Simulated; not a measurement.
C6H9N at 3 levels of theory: results, times and hardware

C6H9N (SMILES CC1CCC1C#N) has 16 atoms, and is taken here as neutral and with spin multiplicity 1. A run at the CCSD(T)/def2-SVP level (143 basis functions) needed 95 s, on 2 threads of an Intel Xeon at 2.5 GHz (Skylake/Cascade Lake).

Neighbour distances: C–N 1.16 Å, C–C 1.46 to 1.56 Å, C–H 1.10 Å. Single points, computed with an electronic-structure code. Each one ran with 2 threads of an Intel Xeon at 2.5 GHz (Skylake/Cascade Lake).

Method   Basis                       Energy (hartree)  Correlation energy (hartree)  Wall time  Notes
MP2      def2-TZVPP (343 functions)  −288.15908        −1.18683                      47 s       7 frozen orbitals
CCSD(T)  def2-SVP (143 functions)    −287.73242        −1.07696                      95 s       7 frozen orbitals

No ratio is drawn from the two times, since the runs differ in settings.

Another geometry was used too. Neighbour distances: C–N 1.14 Å, C–C 1.43 to 1.55 Å, C–H 1.09 Å. Single point, computed with an electronic-structure code. Settings: def2-SVP (143 functions); no search from other starts. r²SCAN-D4 took 7.2 s on 2 threads of an Intel Xeon at 2.5 GHz (Skylake/Cascade Lake). Result: energy −288.37671 hartree, HOMO–LUMO gap 7.69 eV.

The CCSD(T)/def2-SVP run was launched with:
    dft run input.yaml --threads 2 --pin off --max-ram 5220MiB --events-out events.jsonl --progress --plain --runs-dir runs

Times are wall-clock times, each measured once on a host shared with other jobs, which makes it rough. The program was a development build of December 2026, and later builds may differ in speed. Unless noted, its times include a search for a lower state from other starts. The results hold for the settings shown, and need not be converged.
